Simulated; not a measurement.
# BSi96C95 at 2 levels of theory: results, times and hardware

The system is a supercell of composition BSi96C95 with a charge of +1 per cell. A run at the HSE06 level (192 atoms, 1×1×1 shifted k mesh) took 2.7 min, on one NVIDIA H100 GPU and 4 threads of an AMD EPYC 7R13 (Zen 3). Every run below took under five minutes.

Cell: 192 atoms, edges of 12.312, 15.994 and 10.076 Å, angles of 90°, 10.33 Å³ per atom. Single points with forces, populations and analysis of states, computed with an electronic-structure code. Settings: a 1×1×1 shifted k mesh; no spin polarisation; symmetry off. Hardware for each run: one NVIDIA H100 GPU and 4 threads of an AMD EPYC 7R13 (Zen 3).

| Method | Basis | Gap (eV) | Largest force (eV/Å) | Wall time | Notes |
| --- | --- | --- | --- | --- | --- |
| r²SCAN | PAW, 500 eV | 0.20 | 0.145 | 14 s |  |
| HSE06 | PAW, 420 eV | 0.45 | 0.745 | 2.7 min | also fields on a grid |

No ratio is drawn from the two times, since the runs differ in settings.

The HSE06 run was launched with `dft run in.yaml --threads 4 --pin off --max-ram 42750MiB --runs-dir r --events-out ev --progress --plain --backend cuda --devices 0, --max-vram 37GiB`.

Times are wall-clock times, each measured once on a shared host, where other jobs can slow it. Other jobs may have used the GPU too. The times of the program are those of a development build of December 2026. Gaps lie between the cell's highest filled and lowest empty level on the k mesh. The results hold for the settings shown, and need not be converged.
